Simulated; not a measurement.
# Timings for CH8GaSbSi: r²SCAN, CCSD(T) and more

CH8GaSbSi (SMILES C[SiH]([GaH2])[SbH2]) has 12 atoms, and is taken here as neutral and with spin multiplicity 1. A run at the CCSD(T)/def2-SVP level (130 basis functions) finished in 24 s, on 2 threads of an Intel Xeon Platinum 8259CL (Cascade Lake).

Neighbour distances include: Si–Sb 2.68 Å, Ga–Si 2.39 Å, Si–C 1.91 Å, Sb–H 1.74 to 1.77 Å. Single points, run with an electronic-structure code. Settings: core potential. Each run used 2 threads of an Intel Xeon Platinum 8259CL (Cascade Lake).
- PBE0 (def2-SVPD, 178 functions; also forces): 9.9 s; energy −2496.71794 hartree, HOMO–LUMO gap 5.05 eV, dipole 1.70 D
- MP2 (def2-TZVPP, 283 functions; 19 frozen orbitals): 13 s; energy −2494.87701 hartree, correlation energy −0.90050 hartree
- CCSD(T) (def2-SVP, 130 functions; 19 frozen orbitals): 24 s; energy −2494.23843 hartree, correlation energy −0.66531 hartree

No ratio to PBE0/def2-SVPD is drawn for MP2/def2-TZVPP or CCSD(T)/def2-SVP, since the runs differ in settings.

Another geometry was used too. Neighbour distances include: Si–Sb 2.60 Å, Ga–Si 2.39 Å, Si–C 1.92 Å, Sb–H 1.70 to 1.77 Å. Single point, run with an electronic-structure code. Settings: def2-SVP (130 functions); no search from other starts; core potential. r²SCAN-D4 took 2.8 s on 2 threads of an Intel Xeon Platinum 8259CL (Cascade Lake). Result: energy −2497.16377 hartree.

The CCSD(T)/def2-SVP run was launched with `dft run input.yaml --threads 2 --pin off --max-ram 4350MiB --events-out events.jsonl --progress --plain --runs-dir runs`.

Times are wall-clock times, each measured once on a shared host, where other jobs can slow it. The program was a development build of December 2026, and later builds may differ in speed. Unless noted, its times include a search for a lower state from other starts. The results hold for the settings shown, and need not be converged.
